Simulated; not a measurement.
# Timings for Ga26As28: r²SCAN and HSE06

The system is a supercell of composition Ga26As28 with a charge of +1 per cell. A run at the HSE06 level (54 atoms, 1×1×1 shifted k mesh) took 1.8 min, on one NVIDIA H100 GPU and 4 threads of an AMD EPYC 7R13 (Zen 3), building on an earlier run.

Cell: 54 atoms, edges of 12.017 Å, angles of 60°, 22.72 Å³ per atom. Single points with forces, computed with an electronic-structure code. Settings: spin-polarised; total moment held. Each run used one NVIDIA H100 GPU and 4 threads of an AMD EPYC 7R13 (Zen 3).

| Method | Basis | k mesh | Gap (eV) | Largest force (eV/Å) | Net moment (μB) | Wall time | Notes |
| --- | --- | --- | --- | --- | --- | --- | --- |
| r²SCAN | PAW (an earlier set), 500 eV | 2×2×2 shifted | none | 0.034 | 1.00 | 11 s |  |
| HSE06 | PAW (an earlier set), 420 eV | 1×1×1 shifted | – | 0.339 | – | 1.8 min | started from an earlier run; also populations, field gradients and analysis of states |

No ratio is drawn from the two times, since the runs differ in settings. At one k point in this cell, the results of HSE06 may be off.

Each time is the wall time of a single run on a shared host, where other jobs can slow it. Other jobs may have used the GPU too. The program was a development build of December 2026, and later builds may differ in speed. With spin, its times can include a search for a lower state. Results belong to these settings; their convergence is not shown here.
